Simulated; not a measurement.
# C2H5FOSi at 11 levels of theory: results, times and hardware

C2H5FOSi (SMILES CC1(F)O[SiH2]1) has 10 atoms, and is taken here as neutral and with spin multiplicity 1. A run at the CCSD(T)/def2-TZVPP level (236 basis functions) needed 91 s, on 4 threads of an Arm Neoverse V2. Every run below took under five minutes.

Neighbour distances include: Si–O 1.68 Å, Si–C 1.82 Å, C–F 1.37 Å, C–O 1.42 Å. Single points, computed with an electronic-structure code. Hardware for each run: 4 threads of an Arm Neoverse V2.

| Method | Basis | Energy (hartree) | Correlation energy (hartree) | HOMO–LUMO gap (eV) | Dipole (D) | Wall time | Notes |
| --- | --- | --- | --- | --- | --- | --- | --- |
| BLYP-D4 | def2-TZVPP (236 functions) | −543.83659 | – | 4.50 | – | 1.9 s |  |
| revPBE-D4 | def2-TZVPP (236 functions) | −543.76238 | – | 4.54 | – | 1.5 s |  |
| B97M-V | def2-TZVPP (236 functions) | −543.75112 | – | 4.98 | – | 7.0 s |  |
| r²SCAN-D4 | def2-TZVPP (236 functions) | −543.73355 | – | 5.01 | 2.33 | 4.1 s | also forces |
| BHLYP-D4 | def2-TZVPP (236 functions) | −543.76290 | – | 8.66 | – | 2.0 s |  |
| HSE06-D4 | def2-TZVPP (236 functions) | −543.47517 | – | 5.84 | – | 2.2 s |  |
| PBE0-D4 | def2-TZVPP (236 functions) | −543.49402 | – | 6.62 | – | 1.9 s |  |
| PBE-QIDH | def2-TZVPP (236 functions) | −543.36753 | – | – | – | 3.6 s | 9 frozen orbitals |
| MP2 | def2-QZVPP (448 functions) | −543.01048 | −1.01377 | – | – | 14 s | 9 frozen orbitals |
| RPA@PBE | def2-TZVPP (236 functions) | −543.41522 | −1.50670 | – | – | 3.6 s | 9 frozen orbitals |
| CCSD(T) | def2-TZVPP (236 functions) | −542.98332 | −1.00751 | – | – | 91 s | 9 frozen orbitals |

On like hardware and at like settings, PBE-QIDH/def2-TZVPP took about 1.8 times as long as BLYP-D4/def2-TZVPP, RPA@PBE/def2-TZVPP about 1.8 times and CCSD(T)/def2-TZVPP about 47 times. No ratio to BLYP-D4/def2-TZVPP is drawn for r²SCAN-D4/def2-TZVPP or MP2/def2-QZVPP, since the runs differ in settings.

The CCSD(T)/def2-TZVPP run was launched with `dft run in.yaml --threads 4 --pin off --events-out ev --progress --plain --max-ram 10444MiB`.

Each time is the wall time of a single run on a host shared with other jobs, which makes it rough. The program was a development build of December 2026, and later builds may differ in speed. Unless noted, its times include a search for a lower state from other starts. Results belong to these settings; their convergence is not shown here.
